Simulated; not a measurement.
C4H4F4Si at 4 levels of theory: results, times and hardware

C4H4F4Si (SMILES FC1CC=C1[Si](F)(F)F) has 13 atoms, and is taken here as neutral and with spin multiplicity 1. A run at the CCSD(T)/def2-SVP level (150 basis functions) finished in 59 s, on 4 threads of an Arm Neoverse V1. Every run below took under five minutes.

Neighbour distances include: Si–F 1.60 to 1.61 Å, Si–C 1.83 Å, C–F 1.37 Å, C–C 1.35 to 1.56 Å. Single points, computed with an electronic-structure code. Hardware for each run: 4 threads of an Arm Neoverse V1.

Method   Basis                       Energy (hartree)  Correlation energy (hartree)  HOMO–LUMO gap (eV)  Dipole (D)  Wall time  Notes
PBE0     def2-SVPD (228 functions)   −842.68382        –                             7.12                3.82        7.8 s      also forces
MP2      def2-TZVPP (346 functions)  −842.64593        −1.73876                      –                   –           14 s       13 frozen orbitals
CCSD(T)  def2-SVP (150 functions)    −841.52934        −1.42374                      –                   –           59 s       13 frozen orbitals

No ratio to PBE0/def2-SVPD is drawn for MP2/def2-TZVPP or CCSD(T)/def2-SVP, since the runs differ in settings.

Another geometry was used too. Neighbour distances include: Si–F 1.58 to 1.59 Å, Si–C 1.85 Å, C–F 1.37 Å, C–C 1.34 to 1.55 Å. Single point, run with an electronic-structure code. Settings: def2-SVP (150 functions); no search from other starts. r²SCAN-D4 took 2.1 s on 4 threads of an Arm Neoverse V1. Result: energy −843.03430 hartree.

The CCSD(T)/def2-SVP run was launched with:
    dft run input.yaml --threads 4 --pin off --max-ram 7830MiB --events-out events.jsonl --progress --plain --runs-dir runs

Times are wall-clock times, each measured once on a host shared with other jobs, which makes it rough. The program was a development build of December 2026, and later builds may differ in speed. Unless noted, its times include a search for a lower state from other starts. Results belong to these settings; their convergence is not shown here.
